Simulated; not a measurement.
C3H6FN at 3 levels of theory: results, times and hardware

C3H6FN (SMILES CN=CCF) has 11 atoms, and is taken here as neutral and with spin multiplicity 1. A run at the CCSD(T)/def2-SVP level (100 basis functions) needed 12 s, on 2 threads of an Intel Xeon at 2.7 GHz.

Neighbour distances: C–F 1.39 Å, C–N 1.27 to 1.44 Å, C–C 1.50 Å, C–H 1.11 to 1.12 Å. Single points, computed with an electronic-structure code. Each one ran with 2 threads of an Intel Xeon at 2.7 GHz.

Method   Basis                       Energy (hartree)  Correlation energy (hartree)  Wall time  Notes
MP2      def2-TZVPP (239 functions)  −272.01340        −0.95329                      9.9 s      5 frozen orbitals
CCSD(T)  def2-SVP (100 functions)    −271.56985        −0.82923                      12 s       5 frozen orbitals

No ratio is drawn from the two times, since the runs differ in settings.

Another geometry was used too. Neighbour distances: C–F 1.37 Å, C–N 1.25 to 1.43 Å, C–C 1.49 Å, C–H 1.09 to 1.10 Å. Single point, computed with an electronic-structure code. Settings: def2-SVP (100 functions); no search from other starts. r²SCAN-D4 took 3.3 s on 2 threads of an Intel Xeon at 2.7 GHz. Result: energy −272.13183 hartree.

The CCSD(T)/def2-SVP run was launched with:
    dft run input.yaml --threads 2 --pin off --max-ram 4350MiB --events-out events.jsonl --progress --plain --runs-dir runs

Each time is the wall time of a single run on a shared host, where other jobs can slow it. The program was a development build of December 2026, and later builds may differ in speed. Unless noted, its times include a search for a lower state from other starts. Results belong to these settings; their convergence is not shown here.
